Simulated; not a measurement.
# The cost of calculations on Si6C

The system is a crystal of composition Si6C. A run at the r²SCAN level (14 atoms, 12×12×12 k mesh) took 2.6 min, on 1 thread of an Intel Xeon 6975P-C (Granite Rapids). Every run below took under ten minutes.

Starting cell: 14 atoms, space group R-3m, edges of 21.217 Å, angles of 9.9°, 17.56 Å³ per atom. Relaxation of cell and atoms, computed with an electronic-structure code. Settings: plane waves to 420 eV with PAW; a 12×12×12 k mesh; no spin polarisation. PBE took 9.4 min on 1 thread of an Intel Xeon 6975P-C (Granite Rapids). Result: relaxed volume 17.53 Å³/atom, no gap.

Another cell: 14 atoms, space group R-3m, edges of 21.267 Å, angles of 9.9°, 17.53 Å³ per atom. Single point with forces and stress, run with an electronic-structure code. Settings: plane waves to 500 eV with PAW; a 12×12×12 k mesh; no spin polarisation. r²SCAN took 2.6 min on 1 thread of an Intel Xeon 6975P-C (Granite Rapids). Result: no gap, pressure −1.6 GPa, largest force 0.159 eV/Å.

The r²SCAN run was launched with `dft run input.yaml --threads 1 --pin off --max-ram 2560MiB --backend cpu --events-out ev --progress --plain --runs-dir out`.

Times are wall-clock times, each measured once on a shared host, where other jobs can slow it. The program was a development build of December 2026, and later builds may differ in speed. The results hold for the settings shown, and need not be converged.
